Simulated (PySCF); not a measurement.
# C3H11NSi2 at 2 levels of theory: results, times and hardware

C3H11NSi2 (SMILES CN[SiH2]C=C[SiH3]) has 17 atoms, and is taken here as neutral and with spin multiplicity 1. An NMR calculation at the PBE0/pcSseg-1 level (171 basis functions) finished in 20 s in PySCF, on 1 thread of an Intel Xeon Platinum 8488C (Sapphire Rapids). Every run below took under a minute.

Neighbour distances include: Si–N 1.72 Å, Si–C 1.88 Å, C–N 1.44 Å, C–C 1.33 Å. NMR calculations with field gradients, computed with PySCF 2.14.0 (with in-house routines). Settings: density fitting. Each one ran with 1 thread of an Intel Xeon Platinum 8488C (Sapphire Rapids).
- KT3 (3-21G, 84 functions; also a triplet excitation): 12 s; mean C shielding 117.0 ppm, mean H shielding 29.31 ppm, HOMO–LUMO gap 3.75 eV
- PBE0 (pcSseg-1, 171 functions): 20 s; mean C shielding 72.9 ppm, mean H shielding 27.62 ppm, HOMO–LUMO gap 5.96 eV

No cost ratio is given, since the runs differ in settings.

Times are wall-clock times, each measured once on a host shared with other jobs, which makes it rough. The results hold for the settings shown, and need not be converged.
